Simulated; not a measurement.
# How long does r²SCAN take for NbN2H3F2?

NbN2H3F2 has 8 atoms, and is taken here as neutral and with spin multiplicity 1. A run at the r²SCAN-D4/def2-SVP level (102 basis functions) needed 2.3 s, on 2 threads of an Arm Neoverse V1.

Neighbour distances: Nb–F 1.89 Å, Nb–N 1.79 to 1.94 Å, F–H 0.95 Å, N–H 1.02 to 1.03 Å. No bond of normal length joins HF and NbN2H2F, which come within 2.76 Å. Single points, run with an electronic-structure code. Each one ran with 2 threads of an Arm Neoverse V1.
- r²SCAN-D4 (def2-SVP, 102 functions; no search from other starts; core potential): 2.3 s; energy −367.67516 hartree, HOMO–LUMO gap 2.24 eV
- HF (STO-3G, 50 functions): 0.66 s; energy −4021.30488 hartree

No ratio is drawn from the two times, since the runs differ in settings.

The r²SCAN-D4/def2-SVP run was launched with `dft run input.yaml --threads 2 --pin off --max-ram 5220MiB --events-out events.jsonl --progress --plain --runs-dir runs`.

Each time is the wall time of a single run on a host shared with other jobs, which makes it rough. The program was a development build of December 2026, and later builds may differ in speed. Unless noted, its times include a search for a lower state from other starts. The results hold for the settings shown, and need not be converged.
